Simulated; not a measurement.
How long does CCSD(T) take for C4H5BCl2O2?

C4H5BCl2O2 (SMILES C=C(B(Cl)Cl)C(=O)OC) has 14 atoms, and is taken here as neutral and with spin multiplicity 1. A run at the CCSD(T)/def2-SVP level (159 basis functions) took 68 s, on 4 threads of an Arm Neoverse V1.

Neighbour distances include: B–Cl 1.76 to 1.77 Å, C–O 1.21 to 1.43 Å, C–C 1.35 to 1.50 Å, B–C 1.56 Å. Single points, run with an electronic-structure code. Each run used 4 threads of an Arm Neoverse V1.

Method   Basis                       Energy (hartree)  Correlation energy (hartree)  Wall time  Notes
MP2      def2-TZVPP (371 functions)  −1249.59924       −1.57015                      17 s       17 frozen orbitals
CCSD(T)  def2-SVP (159 functions)    −1248.67943       −1.33803                      68 s       17 frozen orbitals

No ratio is drawn from the two times, since the runs differ in settings.

Another geometry was used too. Neighbour distances include: B–Cl 1.71 to 1.72 Å, C–O 1.20 to 1.42 Å, C–C 1.34 to 1.50 Å, B–C 1.57 Å. Single point, computed with an electronic-structure code. Settings: def2-SVP (159 functions); no search from other starts. r²SCAN-D4 took 3.3 s on 4 threads of an Arm Neoverse V1. Result: energy −1250.44205 hartree.

The CCSD(T)/def2-SVP run was launched with:
    dft run input.yaml --threads 4 --pin off --max-ram 7830MiB --events-out events.jsonl --progress --plain --runs-dir runs

Each time is the wall time of a single run on a shared host, where other jobs can slow it. The program was a development build of December 2026, and later builds may differ in speed. Unless noted, its times include a search for a lower state from other starts. Results belong to these settings; their convergence is not shown here.
